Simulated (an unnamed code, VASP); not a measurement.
# BeZrO3 at 2 levels of theory: results, times and hardware

The system is a crystal of composition BeZrO3. A relaxation of cell and atoms at the r²SCAN level (5 atoms, 6×6×6 k mesh) took 17 s in the unnamed code, on 1 thread of an Intel Xeon 6975P-C (Granite Rapids).

Starting cell: 5 atoms, space group Pm-3m, edges of 3.634 Å, angles of 90°, 9.59 Å³ per atom. Relaxation of cell and atoms, computed with the unnamed code. Settings: plane waves to 500 eV with PAW; a 6×6×6 k mesh; no spin polarisation. r²SCAN took 17 s on 1 thread of an Intel Xeon 6975P-C (Granite Rapids). Result: relaxed volume 13.44 Å³/atom, no gap.

Starting cell: 5 atoms, space group Pm-3m, edges of 4.088 Å, angles of 90°, 13.66 Å³ per atom. Relaxation of cell and atoms, run with VASP 6.6.1. Settings: plane waves to 600 eV with PAW (Be, O, Zr_sv); a 10×10×10 k mesh; no spin polarisation; PBE, with 1 MPI rank on an Intel Xeon Platinum 8375C (Ice Lake). Result: relaxed volume 13.68 Å³/atom, no gap.

The r²SCAN run was launched with `dft run input.yaml --threads 1 --pin off --max-ram 2560MiB --backend cpu --events-out ev --progress --plain --runs-dir out`.

Each time is the wall time of a single run on a shared host, where other jobs can slow it. The times of the unnamed code are those of a development build of December 2026. The results hold for the settings shown, and need not be converged.
